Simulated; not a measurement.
# The cost of calculations on La36O54Cl

The system is a supercell of composition La36O54Cl with a charge of −1 per cell. A run at the HSE06 level (91 atoms, 1×1×1 k mesh) took 5.0 min, on 8 threads of an Intel Xeon Platinum 8488C (Sapphire Rapids), building on an earlier run. Every run below took under ten minutes.

Cell: 91 atoms, edges of 11.822, 11.822 and 12.376 Å, angles of 90°, 90° and 120°, 16.46 Å³ per atom. Single points with forces, computed with an electronic-structure code. Settings: a 1×1×1 k mesh; no spin polarisation.

| Method | Basis | Gap (eV) | Largest force (eV/Å) | Wall time | Hardware | Notes |
| --- | --- | --- | --- | --- | --- | --- |
| PBE | PAW (an earlier set), 420 eV | 3.60 | 0.030 | 11 s | 8 threads, Intel Xeon Platinum 8488C (Sapphire Rapids) | started from an earlier run |
| r²SCAN | PAW (an earlier set), 500 eV | 3.97 | 0.065 | 29 s | 8 threads, Intel Xeon Platinum 8488C (Sapphire Rapids) |  |
| HSE06 | PAW (an earlier set), 420 eV | 5.01 | 0.181 | 5.0 min | 8 threads, Intel Xeon Platinum 8488C (Sapphire Rapids) | started from an earlier run; also populations and analysis of states |
| HSE06 | PAW (an earlier set), 420 eV | 5.01 | 0.181 | 30 s | 1 × NVIDIA H100 + 4 threads, AMD EPYC 7R13 (Zen 3) | started from an earlier run; also populations and analysis of states |

No ratio to PBE is drawn for r²SCAN, HSE06 (CPU) or HSE06 (GPU), since the runs differ in hardware or settings. The gap is 1.41 eV wider with HSE06 (CPU) than with PBE.

The HSE06 (CPU) run was launched with `dft run input.yaml --threads 8 --pin off --max-ram 19783MiB --backend cpu --events-out ev --progress --plain --runs-dir out`.

Each time is the wall time of a single run on a shared host, where other jobs can slow it. Other jobs may have used the GPU too. The program was a development build of December 2026, and later builds may differ in speed. Gaps lie between the cell's highest filled and lowest empty level on the k mesh. The results hold for the settings shown, and need not be converged.
